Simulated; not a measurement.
# What PBEsol and HSE06 cost for Ca31MoF64

The system is a supercell of composition Ca31MoF64 with a charge of −1 per cell. A run at the HSE06 level (96 atoms, 1×1×1 shifted k mesh) needed 67 s, on one NVIDIA GB200 GPU and 8 threads of an Arm Neoverse V2.

Cell: 96 atoms, edges of 10.843 Å, angles of 90°, 13.28 Å³ per atom. Single point with forces, populations and analysis of states, run with an electronic-structure code. Settings: plane waves to 420 eV with PAW; a 1×1×1 shifted k mesh; spin-polarised; symmetry off. HSE06 took 67 s on one NVIDIA GB200 GPU and 8 threads of an Arm Neoverse V2. Result: gap 2.00 eV, largest force 0.213 eV/Å, net moment 1.00 μB.

Starting cell: 96 atoms, edges of 10.843 Å, angles of 90°, 13.28 Å³ per atom. Its atoms' positions may differ from those above. Relaxation of the atoms, run with an electronic-structure code. Further output: populations. Settings: plane waves to 420 eV with PAW; a 1×1×1 shifted k mesh; spin-polarised; symmetry off. PBEsol took 13 s on one NVIDIA GB200 GPU and 8 threads of an Arm Neoverse V2. Result: gap 0.74 eV, net moment 1.00 μB.

The HSE06 run was launched with `dft run in.yaml --threads 8 --pin off --max-ram 118750MiB --runs-dir r --events-out ev --progress --plain --backend cuda --devices 0, --max-vram 170GiB`.

Each time is the wall time of a single run on a shared host, where other jobs can slow it. Other jobs may have used the GPU too. The times of the program are those of a development build of December 2026. With spin, its times can include a search for a lower state. Gaps lie between the cell's highest filled and lowest empty level on the k mesh. Results belong to these settings; their convergence is not shown here.
